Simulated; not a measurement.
# C8H6N at 4 levels of theory: results, times and hardware

C8H6N (SMILES c1cc(-[c+]2cc2)ccn1) has 15 atoms, and is taken here with a charge of +1 and with spin multiplicity 1. A run at the CCSD(T)/def2-SVP level (156 basis functions) took 52 s, on 4 threads of an Arm Neoverse V1. Every run below took under a minute.

Neighbour distances: C–N 1.33 Å, C–C 1.35 to 1.42 Å, C–H 1.09 Å. Single points, run with an electronic-structure code. Hardware for each run: 4 threads of an Arm Neoverse V1.
- PBE0 (def2-SVPD, 228 functions; also forces): 7.2 s; energy −362.17388 hartree, HOMO–LUMO gap 4.04 eV
- MP2 (def2-TZVPP, 363 functions; 9 frozen orbitals): 12 s; energy −362.08025 hartree, correlation energy −1.38755 hartree
- CCSD(T) (def2-SVP, 156 functions; 9 frozen orbitals): 52 s; energy −361.54122 hartree, correlation energy −1.24852 hartree

No ratio to PBE0/def2-SVPD is drawn for MP2/def2-TZVPP or CCSD(T)/def2-SVP, since the runs differ in settings.

Another geometry was used too. Neighbour distances: C–N 1.32 Å, C–C 1.36 to 1.41 Å, C–H 1.07 to 1.08 Å. Single point, run with an electronic-structure code. Settings: def2-SVP (156 functions); no search from other starts. r²SCAN-D4 took 2.4 s on 4 threads of an Arm Neoverse V1. Result: energy −362.37007 hartree.

The CCSD(T)/def2-SVP run was launched with `dft run input.yaml --threads 4 --pin off --max-ram 7830MiB --events-out events.jsonl --progress --plain --runs-dir runs`.

Times are wall-clock times, each measured once on a shared host, where other jobs can slow it. The times of the program are those of a development build of December 2026. Unless noted, its times include a search for a lower state from other starts. Results belong to these settings; their convergence is not shown here.
